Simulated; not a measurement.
What HF and r²SCAN cost for CHAlGaSi

CHAlGaSi (SMILES [Ga][C]1=[Si][AlH]1) has 5 atoms, and is taken here as neutral and with spin multiplicity 2. A run at the r²SCAN-D4/def2-SVP level (87 basis functions) needed 3.9 s, on 2 threads of an Arm Neoverse V1. Every run below took under ten seconds.

Neighbour distances include: Ga–C 2.07 Å, Al–Si 2.68 Å, Si–C 1.78 Å, Al–C 1.99 Å. Single points, computed with an electronic-structure code. Settings: unrestricted. Each run used 2 threads of an Arm Neoverse V1.

Method     Basis                    Energy (hartree)  Wall time  Notes
r²SCAN-D4  def2-SVP (87 functions)  −2494.85655       3.9 s      no search from other starts
HF         STO-3G (42 functions)    −2463.41173       9.6 s

No ratio is drawn from the two times, since the runs differ in settings. ⟨S²⟩ of the unrestricted determinant reaches 2.46, against 0.75 for a pure spin state.

The r²SCAN-D4/def2-SVP run was launched with:
    dft run input.yaml --threads 2 --pin off --max-ram 4350MiB --events-out events.jsonl --progress --plain --runs-dir runs

Times are wall-clock times, each measured once on a host shared with other jobs, which makes it rough. The times of the program are those of a development build of December 2026. Unless noted, its times include a search for a lower state from other starts. The results hold for the settings shown, and need not be converged.
